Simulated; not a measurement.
# The cost of calculations on BeHf

The system is a crystal of composition BeHf. A relaxation of cell and atoms at the r²SCAN level (2 atoms, 6×6×6 k mesh) finished in 9.3 s, on 1 thread of an Arm Neoverse V1. Every run below took under ten seconds.

Starting cell: 2 atoms, space group Fm-3m, edges of 3.535 Å, angles of 60°, 15.62 Å³ per atom. Relaxations of cell and atoms, computed with an electronic-structure code. Settings: a 6×6×6 k mesh; no spin polarisation.

| Method | Basis | Relaxed volume (Å³/atom) | Gap (eV) | Wall time | Hardware |
| --- | --- | --- | --- | --- | --- |
| PBE | PAW, 420 eV | 16.55 | none | 6.4 s | 1 thread, Intel Xeon at 2.7 GHz |
| r²SCAN | PAW, 500 eV | 16.46 | none | 9.3 s | 1 thread, Arm Neoverse V1 |

No cost ratio is given, since the runs differ in hardware and settings.

The r²SCAN run was launched with `dft run input.yaml --threads 1 --pin off --max-ram 3072MiB --backend cpu --events-out ev --progress --plain --runs-dir out`.

Times are wall-clock times, each measured once on a host shared with other jobs, which makes it rough. The times of the program are those of a development build of December 2026. Results belong to these settings; their convergence is not shown here.
